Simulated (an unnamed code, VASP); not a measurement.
Timings for Ge16F4: r²SCAN

The system is a slab of composition Ge16F4. A relaxation of the atoms at the r²SCAN level (20 atoms, 4×8×1 k mesh) needed 7.6 min in the unnamed code, on 4 threads of an Intel Xeon Platinum 8488C (Sapphire Rapids).

Starting cell: 20 atoms, edges of 8.023, 4.012 and 27.090 Å, angles of 90°. Relaxation of the atoms, computed with the unnamed code. Settings: plane waves to 500 eV with PAW (an earlier set); a 4×8×1 k mesh; no spin polarisation. r²SCAN took 7.6 min on 4 threads of an Intel Xeon Platinum 8488C (Sapphire Rapids). Result: gap 1.02 eV.

Another structure of this composition: 20 atoms, edges of 8.148, 4.074 and 35.083 Å, angles of 90°. Single point with forces, stress and fields on a grid, run with VASP 6.6.1. Settings: plane waves to 520 eV with PAW (F, Ge_d); a 4×6×1 k mesh; no spin polarisation; PBE. Result: gap 0.48 eV, largest force 0.090 eV/Å.

The r²SCAN run was launched with:
    dft run input.yaml --threads 4 --pin off --max-ram 12288MiB --backend cpu --events-out ev --progress --plain --runs-dir out

Each time is the wall time of a single run on a host shared with other jobs, which makes it rough. The times of the unnamed code are those of a development build of December 2026. Gaps lie between the cell's highest filled and lowest empty level on the k mesh. Results belong to these settings; their convergence is not shown here.
